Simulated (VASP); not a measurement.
The cost of calculations on LuSe

The system is a crystal of composition LuSe. A run at the r²SCAN level (4 atoms, 8×8×10 k mesh) needed 42 min in VASP, with 1 MPI rank on an AMD EPYC (Zen 3).

Cell: 4 atoms, space group Pm-3m, edges of 4.934, 4.934 and 3.488 Å, angles of 90°, 21.23 Å³ per atom. Single points with forces and stress, computed with VASP 6.6.1. Settings: an 8×8×10 k mesh; no spin polarisation.

Method  Basis                 Gap (eV)  Pressure (GPa)  Wall time  Hardware
LDA     PAW (Lu, Se), 600 eV  none      −6.6            3.7 min    1 MPI rank, AMD EPYC (Zen 5)
PBEsol  PAW (Lu, Se), 600 eV  none      −3.8            3.4 min    1 MPI rank, AMD EPYC (Zen 5)
r²SCAN  PAW (Lu, Se), 660 eV  none      −1.2            42 min     1 MPI rank, AMD EPYC (Zen 3)

No ratio to LDA is drawn for r²SCAN, since the runs differ in hardware and settings. The time of r²SCAN includes a first step with PBE, which took 8.7 min.

Each step of the r²SCAN run was launched with:
    mpirun -np 1 vasp_std > vasp.out

Each time is the wall time of a single run on a shared host, where other jobs can slow it. The results hold for the settings shown, and need not be converged.
